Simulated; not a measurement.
# The cost of calculations on C5H4ClNSi

C5H4ClNSi (SMILES N#CC1=C[SiH2]C(Cl)=C1) has 12 atoms, and is taken here as neutral and with spin multiplicity 1. A run at the r²SCAN-D4/def2-SVP level (140 basis functions) took 13 s, on 2 threads of an Intel Xeon at 2.5 GHz (Skylake/Cascade Lake). Every run below took under a minute.

Neighbour distances include: C–Cl 1.71 Å, Si–C 1.88 to 1.91 Å, C–N 1.15 Å, C–C 1.34 to 1.46 Å. Single points, run with an electronic-structure code. Each run used 2 threads of an Intel Xeon at 2.5 GHz (Skylake/Cascade Lake).

| Method | Basis | Energy (hartree) | HOMO–LUMO gap (eV) | Wall time | Notes |
| --- | --- | --- | --- | --- | --- |
| r²SCAN-D4 | def2-SVP (140 functions) | −996.70550 | 2.93 | 13 s | no search from other starts |
| HF | STO-3G (52 functions) | −983.21628 | – | 2.6 s |  |

No cost ratio is given, since the runs differ in settings.

The r²SCAN-D4/def2-SVP run was launched with `dft run input.yaml --threads 2 --pin off --max-ram 5220MiB --events-out events.jsonl --progress --plain --runs-dir runs`.

Times are wall-clock times, each measured once on a shared host, where other jobs can slow it. The program was a development build of December 2026, and later builds may differ in speed. Unless noted, its times include a search for a lower state from other starts. The results hold for the settings shown, and need not be converged.
